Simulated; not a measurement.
The cost of calculations on C10H7O3W

C10H7O3W has 21 atoms, and is taken here with a charge of +2 and with spin multiplicity 2. A run at the PBE0-D4/def2-SVP level (249 basis functions) finished in 27 s, on 4 threads of an Arm Neoverse V2.

Neighbour distances: W–C 2.03 to 2.38 Å, C–O 1.14 to 1.15 Å, C–C 1.41 to 1.43 Å, C–H 1.09 Å. Single points, run with an electronic-structure code. Settings: def2-SVP (249 functions); unrestricted; no search from other starts; core potential. Hardware for each run: 4 threads of an Arm Neoverse V2.

Method     Energy (hartree)  Wall time  Notes
PBE-D4     −676.34517        15 s       started from an earlier run
r²SCAN-D4  −676.68123        33 s       started from an earlier run
PBE0-D4    −676.28774        27 s

No ratio to PBE-D4 is drawn for r²SCAN-D4 or PBE0-D4, because of different settings or a start from an earlier run.

The PBE0-D4 run was launched with:
    dft run in.yaml --threads 4 --pin off --events-out ev --progress --plain --max-ram 6963MiB

Times are wall-clock times, each measured once on a host shared with other jobs, which makes it rough. The program was a development build of December 2026, and later builds may differ in speed. Results belong to these settings; their convergence is not shown here.
